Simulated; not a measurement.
# BSiSbH4: results and run times by method

BSiSbH4 (SMILES [BH2][SbH]#[SiH]) has 7 atoms, and is taken here as neutral and with spin multiplicity 1. A run at the r²SCAN-D4/def2-SVP level (78 basis functions) needed 1.9 s, on 1 thread of an Arm Neoverse V2. Every run below took under ten seconds.

Neighbour distances include: Si–Sb 2.54 Å, B–Sb 2.12 Å, Sb–H 1.69 Å, Si–H 1.50 Å. Single points, run with an electronic-structure code. Each one ran with 1 thread of an Arm Neoverse V2.
- r²SCAN-D4 (def2-SVP, 78 functions; no search from other starts; core potential): 1.9 s; energy −556.83130 hartree
- HF (STO-3G, 45 functions): 0.42 s; energy −6563.59482 hartree

No ratio is drawn from the two times, since the runs differ in settings.

The r²SCAN-D4/def2-SVP run was launched with `dft run input.yaml --threads 1 --pin off --max-ram 2610MiB --events-out events.jsonl --progress --plain --runs-dir runs`.

Times are wall-clock times, each measured once on a shared host, where other jobs can slow it. The times of the program are those of a development build of December 2026. Unless noted, its times include a search for a lower state from other starts. Results belong to these settings; their convergence is not shown here.
